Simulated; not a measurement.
# The cost of calculations on C4H8GeO

C4H8GeO (SMILES C=CC(O)=[CH][GeH3]) has 14 atoms, and is taken here as neutral and with spin multiplicity 1. A run at the CCSD(T)/def2-SVP level (142 basis functions) needed 54 s, on 2 threads of an Arm Neoverse V1.

Neighbour distances include: Ge–C 1.93 Å, C–O 1.35 Å, C–C 1.34 to 1.46 Å, Ge–H 1.54 Å. Single points, computed with an electronic-structure code. Each one ran with 2 threads of an Arm Neoverse V1.

| Method | Basis | Energy (hartree) | Correlation energy (hartree) | Wall time | Notes |
| --- | --- | --- | --- | --- | --- |
| MP2 | def2-TZVPP (315 functions) | −2307.54628 | −1.14584 | 16 s | 14 frozen orbitals |
| CCSD(T) | def2-SVP (142 functions) | −2306.90706 | −1.03487 | 54 s | 14 frozen orbitals |

No cost ratio is given, since the runs differ in settings.

Another geometry was used too. Neighbour distances include: Ge–C 1.93 Å, C–O 1.36 Å, C–C 1.33 to 1.46 Å, Ge–H 1.49 to 1.50 Å. Single point, computed with an electronic-structure code. Settings: def2-SVP (142 functions); no search from other starts. r²SCAN-D4 took 3.6 s on 2 threads of an Arm Neoverse V1. Result: energy −2308.83798 hartree, HOMO–LUMO gap 3.73 eV.

The CCSD(T)/def2-SVP run was launched with `dft run input.yaml --threads 2 --pin off --max-ram 5220MiB --events-out events.jsonl --progress --plain --runs-dir runs`.

Each time is the wall time of a single run on a host shared with other jobs, which makes it rough. The times of the program are those of a development build of December 2026. Unless noted, its times include a search for a lower state from other starts. The results hold for the settings shown, and need not be converged.
